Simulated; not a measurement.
# How long does r²SCAN50 take for Si2NH5O?

Si2NH5O has 9 atoms, and is taken here with a charge of −1 and with spin multiplicity 2. A run at the r²SCAN50/def2-TZVP level (166 basis functions) finished in 8.0 s, on 2 threads of an Arm Neoverse V1.

Neighbour distances include: Si–O 1.67 Å, Si–N 1.72 to 1.75 Å, Si–H 1.48 to 1.49 Å, O–H 0.96 Å. Single points with forces, computed with an electronic-structure code. Settings: unrestricted. Hardware for each run: 2 threads of an Arm Neoverse V1.
- r²SCAN-D3(BJ) (def2-mTZVPP, 127 functions): 13 s; energy −711.95011 hartree
- r²SCAN50 (def2-TZVP, 166 functions; no search from other starts): 8.0 s; energy −711.91698 hartree

No ratio is drawn from the two times, since the runs differ in settings.

The r²SCAN50/def2-TZVP run was launched with `dft run in.yaml --threads 2 --pin off --events-out ev --progress --plain --max-ram 4352MiB`.

Each time is the wall time of a single run on a shared host, where other jobs can slow it. The times of the program are those of a development build of December 2026. Unless noted, its times include a search for a lower state from other starts. The results hold for the settings shown, and need not be converged.
